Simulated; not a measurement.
# What PBE and CCSD(T) cost for LiBe

LiBe has 2 atoms, and is taken here with a charge of +1 and with spin multiplicity 1. A run at the CCSD(T)/cc-pVQZ level (110 basis functions) took 1.4 s, on 1 thread of an AMD EPYC 7B13 (Zen 3). Every run below took under ten seconds.

No bond of normal length joins Li and Be, which come within 3.01 Å. Single points, run with an electronic-structure code. Each run used 1 thread of an AMD EPYC 7B13 (Zen 3).

| Method | Basis | Energy (hartree) | Correlation energy (hartree) | Wall time | Notes |
| --- | --- | --- | --- | --- | --- |
| PBE | cc-pVQZ (110 functions) | −21.90848 | – | 1.4 s | unrestricted |
| r²SCAN | cc-pVQZ (110 functions) | −21.95077 | – | 4.8 s | unrestricted |
| HF | cc-pVQZ (110 functions) | −21.83197 | – | 0.81 s | unrestricted |
| B3LYP | cc-pVQZ (110 functions) | −21.98106 | – | 1.5 s | unrestricted |
| HSE06 | cc-pVQZ (110 functions) | −21.91869 | – | 2.6 s | unrestricted |
| ωB97M-V | cc-pVQZ (110 functions) | −21.95895 | – | 3.2 s | unrestricted |
| B2PLYP | cc-pVQZ (110 functions) | −21.93950 | – | 3.5 s | 2 frozen orbitals; unrestricted |
| RPA@PBE | cc-pVQZ (110 functions) | −21.91156 | −0.08468 | 2.4 s | 2 frozen orbitals; unrestricted |
| CCSD(T) | cc-pVQZ (110 functions) | −21.87417 | −0.04395 | 1.4 s | 2 frozen orbitals |
| CCSDTQ | def2-mTZVP (19 functions) | −21.89703 | −0.06828 | 1.6 s | no frozen orbitals |

No ratio to PBE/cc-pVQZ is drawn for the higher levels, because of different settings or searches for a lower state. ⟨S²⟩ of the unrestricted determinant reaches 0.29, against 0.00 for a pure spin state.

The CCSD(T)/cc-pVQZ run was launched with `dft run in.yaml --threads 1 --pin off --events-out ev --progress --plain --max-ram 2393MiB`.

Each time is the wall time of a single run on a host shared with other jobs, which makes it rough. The times of the program are those of a development build of December 2026. Unless noted, its times include a search for a lower state from other starts. Results belong to these settings; their convergence is not shown here.
